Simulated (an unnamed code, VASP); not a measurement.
# How long does PBE0 take for FeO?

The system is a crystal of composition FeO. A run at the PBE0 level (2 atoms, 5×5×5 k mesh) needed 9.8 min in VASP, with 1 MPI rank on an Intel Xeon.

Starting cell: 2 atoms, space group Pm-3m, edges of 2.612 Å, angles of 90°, 8.92 Å³ per atom. Relaxations of cell and atoms, computed with the unnamed code. Settings: plane waves to 420 eV with PAW; spin-polarised.

| Method | k mesh | Relaxed volume (Å³/atom) | Gap (eV) | Net moment (μB) | Notes |
| --- | --- | --- | --- | --- | --- |
| LDA | 10×10×10 | 8.56 | none | 3.98 |  |
| PBEsol0 | 5×5×5 | 8.67 | none | 4.00 | also fields on a grid |

The cell is the same as at the start above. Single points with populations, run with VASP 6.6.1. Settings: plane waves to 520 eV with PAW (Fe, O); spin-polarised.

| Method | k mesh | Gap (eV) | Pressure (GPa) | Net moment (μB) | Wall time | Hardware | Notes |
| --- | --- | --- | --- | --- | --- | --- | --- |
| PBE | 10×10×10 | none | 9.3 | 4.00 | 69 s | 1 MPI rank, Intel Xeon Platinum 8259CL (Cascade Lake) | also fields on a grid |
| HF | 5×5×5 | none | 7.0 | 4.00 | 10 min | 1 MPI rank, Intel Xeon |  |
| PBE0 | 5×5×5 | none | 1.1 | 4.00 | 9.8 min | 1 MPI rank, Intel Xeon |  |

On like hardware and at like settings, PBE0 took about as long as HF. The times of HF and PBE0 include a first step with PBE, which took 6.0 s and 5.9 s.

Each step of the PBE0 run was launched with `mpirun -np 1 vasp_std > vasp.out`.

Each time is the wall time of a single run on a shared host, where other jobs can slow it. The 5×5×5 mesh is coarse, and a denser one would cost more. Some runs may not have reached the lowest state. Results belong to these settings; their convergence is not shown here.
